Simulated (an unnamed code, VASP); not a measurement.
# The cost of calculations on CuSn8O16

The system is a supercell of composition CuSn8O16. A run at the HSE06 level (25 atoms, 1×1×1 shifted k mesh) finished in 32 s in the unnamed code, on 8 threads of an Intel Xeon Platinum 8259CL (Cascade Lake).

Cell: 25 atoms, edges of 6.827, 6.827 and 6.476 Å, angles of 90°, 12.07 Å³ per atom. Single points with forces, run with the unnamed code. Settings: spin-polarised; total moment held. Each one ran with 8 threads of an Intel Xeon Platinum 8259CL (Cascade Lake).

| Method | Basis | k mesh | Gap (eV) | Largest force (eV/Å) | Net moment (μB) | Wall time |
| --- | --- | --- | --- | --- | --- | --- |
| LDA | PAW (an earlier set), 420 eV | 1×1×1 shifted | 0.07 | 0.385 | 1.00 | 2.6 s |
| PBE | PAW (an earlier set), 420 eV | 2×2×2 shifted | 0.07 | 0.058 | 1.00 | 6.3 s |
| r²SCAN | PAW (an earlier set), 500 eV | 1×1×1 shifted | 0.16 | 0.166 | 1.00 | 5.7 s |
| HSE06 | PAW (an earlier set), 420 eV | 1×1×1 shifted | 0.68 | 0.197 | 1.00 | 32 s |

No ratio to PBE is drawn for r²SCAN or HSE06, since the runs differ in settings. The gap is 0.61 eV wider with HSE06 than with LDA. At one k point in this cell, the results of HSE06 may be off.

Cell: 25 atoms, edges of 6.827, 6.827 and 6.476 Å, angles of 90°, 12.07 Å³ per atom. Its atoms' positions may differ from those above. Single points with forces, stress and populations, computed with VASP 6.6.1. Settings: a 1×1×1 k mesh; spin-polarised; total moment held.

| Method | Basis | Pressure (GPa) | Largest force (eV/Å) | Net moment (μB) | Hardware | Notes |
| --- | --- | --- | --- | --- | --- | --- |
| PBE | PAW (Cu, O, Sn_d), 520 eV | 13.4 | 0.067 | 1.00 | 1 MPI rank, AMD EPYC (Zen 5) |  |
| r²SCANh | PAW (Cu, O, Sn_d), 580 eV | 4.0 | 0.334 | 1.00 | 1 × NVIDIA H100 + 1 MPI rank, AMD EPYC 7R13 (Zen 3) | PRECFOCK = Fast |

The HSE06 run was launched with `dft run input.yaml --threads 8 --pin off --max-ram 19783MiB --backend cpu --events-out ev --progress --plain --runs-dir out`.

Times are wall-clock times, each measured once on a host shared with other jobs, which makes it rough. The unnamed code was a development build of December 2026, and later builds may differ in speed. With spin, its times can include a search for a lower state. Gaps lie between the cell's highest filled and lowest empty level on the k mesh. The 1×1×1 mesh is coarse, and a denser one would cost more. Results belong to these settings; their convergence is not shown here.
